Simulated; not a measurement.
# How long does HSE06 take for Hf27CO55?

The system is a slab of composition Hf27CO55. A run at the HSE06-D3(BJ) level (83 atoms, 1×1×1 k mesh) took 2.9 min, on 8 threads of an AMD EPYC 9R45 (Zen 5). Every run below took under five minutes.

Cell: 83 atoms, edges of 10.776, 10.776 and 22.832 Å, angles of 90°, 90° and 60°. Single points, run with an electronic-structure code. Settings: a 1×1×1 k mesh; no spin polarisation.
- PBE (plane waves to 420 eV with PAW; also forces): 4.4 s on one NVIDIA H100 GPU and 4 threads of an AMD EPYC 7R13 (Zen 3); gap 3.77 eV, largest force 0.613 eV/Å
- r²SCAN (plane waves to 500 eV with PAW; also forces): 7.0 s on one NVIDIA H100 GPU and 4 threads of an AMD EPYC 7R13 (Zen 3); gap 4.24 eV, largest force 1.161 eV/Å
- HSE06-D3(BJ) (plane waves to 420 eV with PAW): 2.9 min on 8 threads of an AMD EPYC 9R45 (Zen 5); gap 5.43 eV
- HSE06-D3(BJ) (plane waves to 420 eV with PAW): 31 s on one NVIDIA H100 GPU and 4 threads of an AMD EPYC 7R13 (Zen 3); gap 5.43 eV

No ratio to PBE is drawn for r²SCAN, HSE06-D3(BJ) (CPU) or HSE06-D3(BJ) (GPU), since the runs differ in hardware or settings. From PBE to HSE06-D3(BJ) (CPU) the gap goes from 3.77 to 5.43 eV. The forces show that the atoms are well away from equilibrium.

The HSE06-D3(BJ) (CPU) run was launched with `dft run input.yaml --threads 8 --pin off --max-ram 20480MiB --backend cpu --events-out ev --progress --plain --runs-dir out`.

Each time is the wall time of a single run on a shared host, where other jobs can slow it. Other jobs may have used the GPU too. The times of the program are those of a development build of December 2026. Gaps lie between the cell's highest filled and lowest empty level on the k mesh. The results hold for the settings shown, and need not be converged.
